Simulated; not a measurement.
# Timings for BH2Cl2: r²SCAN and PBE0

BH2Cl2 has 5 atoms, and is taken here as neutral and with spin multiplicity 2. A geometry optimisation at the PBE0-D4/cc-pVDZ level (60 basis functions) needed 32 s, on 1 thread of an Arm Neoverse V1. Every run below took under a minute.

Neighbour distances at the start: B–Cl 1.74 Å, B–H 1.20 Å. No bond of normal length joins BHCl2 and H, which come within 1.86 Å. Geometry optimisation, run with an electronic-structure code. Settings: cc-pVDZ (60 functions); unrestricted. PBE0-D4 took 32 s on 1 thread of an Arm Neoverse V1. Result: energy −946.09776 hartree, dipole 0.52 D.

Neighbour distances at the start: B–Cl 1.74 Å, B–H 1.20 Å. No bond of normal length joins BHCl2 and H, which come within 1.86 Å. Geometry optimisation, run with an electronic-structure code. Settings: def2-SVP (60 functions); unrestricted. r²SCAN took 19 s on 2 threads of an Arm Neoverse V1. Result: energy −946.04067 hartree, dipole 0.36 D.

The PBE0-D4/cc-pVDZ run was launched with `dft run input.yaml --threads 1 --pin off --max-ram 2048MiB --backend cpu --events-out ev --progress --plain --runs-dir out`.

Times are wall-clock times, each measured once on a host shared with other jobs, which makes it rough. The times of the program are those of a development build of December 2026. Unless noted, its times include a search for a lower state from other starts. Results belong to these settings; their convergence is not shown here.
